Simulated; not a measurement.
# How long does PBE0 take for InSiH3OF2?

InSiH3OF2 (SMILES F[SiH](F)[O][InH2]) has 8 atoms, and is taken here as neutral and with spin multiplicity 3, which need not be its ground state. A run at the PBE0/def2-TZVPD level (246 basis functions) finished in 38 s, on 2 threads of an Arm Neoverse V2.

Neighbour distances include: In–O 2.03 Å, Si–F 1.62 Å, Si–O 1.61 Å, In–H 1.71 Å. Single point, computed with an electronic-structure code. Settings: def2-TZVPD (246 functions); unrestricted; core potential. PBE0 took 38 s on 2 threads of an Arm Neoverse V2. Result: energy −756.08772 hartree.

Neighbour distances include: In–O 2.03 Å, Si–F 1.62 Å, Si–O 1.61 Å, In–H 1.71 Å. Single point, run with an electronic-structure code. Settings: def2-SVP (101 functions); unrestricted; no search from other starts; core potential. r²SCAN-D4 took 4.8 s on 2 threads of an Arm Neoverse V2. Result: energy −755.94351 hartree.

The PBE0/def2-TZVPD run was launched with `dft run input.yaml --threads 2 --pin off --max-ram 5220MiB --events-out events.jsonl --progress --plain --runs-dir runs`.

Each time is the wall time of a single run on a host shared with other jobs, which makes it rough. The program was a development build of December 2026, and later builds may differ in speed. Unless noted, its times include a search for a lower state from other starts. The results hold for the settings shown, and need not be converged.
